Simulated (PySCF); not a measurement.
[The picture that belongs here is missing.]

Figure. C$_{3}$H$_{6}$OS (mercaptoacetone). The HOMO−1 at ±0.1 Å⁻³ᐟ² (orange and purple are the two phases), seen across its widest extent.

Geometry: GFN2-xTB.

Level of theory: PBE0/def2-SVP (PySCF).

```csv
atom,x (Å),y (Å),z (Å)
C,1.4189,-0.1292,-0.3554
C,0.2303,-0.4592,0.5015
O,0.3039,-0.8211,1.6469
C,-1.1088,-0.2647,-0.1800
S,-1.4852,1.5276,-0.1779
H,1.5505,-0.9207,-1.0921
H,1.2528,0.8047,-0.8872
H,2.3159,-0.0613,0.2541
H,-1.9062,-0.7875,0.3470
H,-1.0825,-0.5538,-1.2286
H,-1.4840,1.6679,1.1458
```

**Describe this orbital and give its energy.**

Its weight (Hirshfeld) is mainly on O3 (40 %), S5 (35 %), C4 (5 %) and C2 (5 %); largely a combination of lone pairs on O3 and S5. Its energy is −7.69 eV.

Time and hardware: the PBE0-D3(BJ)/def2-SVP geometry optimisation behind this (11 atoms in its input) took 16 s (wall time) on one thread (processor not recorded).
